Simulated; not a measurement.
# How long does HSE06 take for In15P15S?

The system is a supercell of composition In15P15S with a charge of −1 per cell. A run at the HSE06 level (31 atoms, 1×1×1 shifted k mesh) took 88 s, on 8 threads of an Intel Xeon Platinum 8488C (Sapphire Rapids), building on an earlier run. Every run below took under five minutes.

Cell: 31 atoms, edges of 10.233 Å, angles of 109.5°, 26.61 Å³ per atom. Single points with forces, run with an electronic-structure code. Settings: a 1×1×1 shifted k mesh; spin-polarised; total moment held. Each run used 8 threads of an Intel Xeon Platinum 8488C (Sapphire Rapids).
- LDA (plane waves to 420 eV with PAW (an earlier set)): 8.1 s; gap 0.09 eV, largest force 0.264 eV/Å, net moment 1.00 μB
- PBE (plane waves to 550 eV with PAW (an earlier set)): 11 s; gap 0.14 eV, largest force 0.030 eV/Å, net moment 1.00 μB
- r²SCAN (plane waves to 500 eV with PAW (an earlier set)): 14 s; gap 0.27 eV, largest force 0.228 eV/Å, net moment 1.00 μB
- HSE06 (plane waves to 420 eV with PAW (an earlier set); started from an earlier run; also populations, field gradients and analysis of states): 88 s; largest force 0.274 eV/Å

No ratio to PBE is drawn for r²SCAN or HSE06, since the runs differ in settings. At one k point in this cell, the results of HSE06 may be off.

The HSE06 run was launched with `dft run input.yaml --threads 8 --pin off --max-ram 19783MiB --backend cpu --events-out ev --progress --plain --runs-dir out`.

Each time is the wall time of a single run on a host shared with other jobs, which makes it rough. The program was a development build of December 2026, and later builds may differ in speed. With spin, its times can include a search for a lower state. Gaps lie between the cell's highest filled and lowest empty level on the k mesh. The 1×1×1 mesh is coarse, and a denser one would cost more. The results hold for the settings shown, and need not be converged.
